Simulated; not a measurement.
# What PBE and CCSDT(Q) cost for GaAsH3

GaAsH3 has 5 atoms, and is taken here as neutral and with spin multiplicity 2. A run at the CCSDT(Q)/cc-pVDZ level (69 basis functions) took 1.7 min, on 1 thread of an Intel Xeon at 2.5 GHz. Every run below took under five minutes.

Neighbour distances: Ga–As 2.47 Å, As–H 1.57 to 1.59 Å, Ga–H 1.54 Å. The geometry need not be a minimum. Single points, computed with an electronic-structure code. Each run used 1 thread of an Intel Xeon at 2.5 GHz.

| Method | Basis | Energy (hartree) | Correlation energy (hartree) | Dipole (D) | Wall time | Notes |
| --- | --- | --- | --- | --- | --- | --- |
| PBE | cc-pVDZ (69 functions) | −4161.79556 | – | – | 4.1 s | unrestricted |
| B97M-V | cc-pVDZ (69 functions) | −4161.63856 | – | – | 15 s | unrestricted |
| r²SCAN | cc-pVDZ (69 functions) | −4162.40489 | – | 0.56 | 9.5 s | unrestricted; also forces |
| HF | cc-pVDZ (69 functions) | −4159.10169 | – | – | 5.5 s | unrestricted |
| B3LYP | cc-pVDZ (69 functions) | −4162.52672 | – | – | 8.0 s | unrestricted |
| PBE0 | cc-pVDZ (69 functions) | −4161.90320 | – | 0.58 | 10 s | unrestricted; also forces |
| r²SCANh | cc-pVDZ (69 functions) | −4162.38954 | – | – | 11 s | unrestricted |
| B2PLYP | cc-pVDZ (69 functions) | −4161.58192 | – | – | 9.0 s | 28 frozen orbitals; unrestricted |
| MP2 | cc-pVDZ (69 functions) | −4159.30155 | −0.19986 | – | 4.6 s | 18 frozen orbitals; unrestricted |
| RPA@PBE | cc-pVDZ (69 functions) | −4159.39617 | −0.33542 | – | 8.5 s | 28 frozen orbitals; unrestricted |
| SC-NEVPT2(3,8) | 6-31G (64 functions) | −4158.55443 | – | – | 34 s | frozen core; restricted open-shell |
| CCSD(T) | cc-pVDZ (69 functions) | −4159.30518 | −0.20349 | – | 30 s | 28 frozen orbitals; unrestricted; also forces |
| CCSDT(Q) | cc-pVDZ (69 functions) | −4159.30657 | −0.20487 | – | 1.7 min | 28 frozen orbitals; unrestricted |

No ratio to PBE/cc-pVDZ is drawn for the higher levels, because of different settings or searches for a lower state. CCSDT(Q)/cc-pVDZ lies 1.39 millihartree below CCSD(T)/cc-pVDZ.

The CCSDT(Q)/cc-pVDZ run was launched with `dft run in.yaml --threads 1 --pin off --events-out ev --progress --plain --max-ram 2393MiB`.

Each time is the wall time of a single run on a host shared with other jobs, which makes it rough. The program was a development build of December 2026, and later builds may differ in speed. Unless noted, its times include a search for a lower state from other starts. The results hold for the settings shown, and need not be converged.
